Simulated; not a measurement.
# The cost of calculations on VH4O3Cl2

VH4O3Cl2 has 10 atoms, and is taken here with a charge of −1 and with spin multiplicity 3, which need not be its ground state. A run at the PBE0-D4/def2-TZVPD level (296 basis functions) needed 27 s, on 4 threads of an Intel Xeon 6975P-C (Granite Rapids).

Neighbour distances: V–Cl 2.27 Å, V–O 1.54 to 2.05 Å, O–H 0.97 Å. Single points, run with an electronic-structure code. Settings: def2-TZVPD (296 functions); unrestricted; no search from other starts. Each run used 4 threads of an Intel Xeon 6975P-C (Granite Rapids).

| Method | Energy (hartree) | Wall time | Notes |
| --- | --- | --- | --- |
| PBE-D4 | −2092.04438 | 6.0 s | started from an earlier run |
| revPBE-D4 | −2092.54741 | 6.0 s | started from an earlier run |
| PBE0-D4 | −2092.09654 | 27 s |  |

No ratio to PBE-D4 is drawn for PBE0-D4, since the runs differ in settings. The highest filled level lies above zero in at least one run, where the extra charge is then held only by the finite basis.

The PBE0-D4 run was launched with `dft run in.yaml --threads 4 --pin off --events-out ev --progress --plain --max-ram 8704MiB`.

Times are wall-clock times, each measured once on a shared host, where other jobs can slow it. The program was a development build of December 2026, and later builds may differ in speed. Results belong to these settings; their convergence is not shown here.
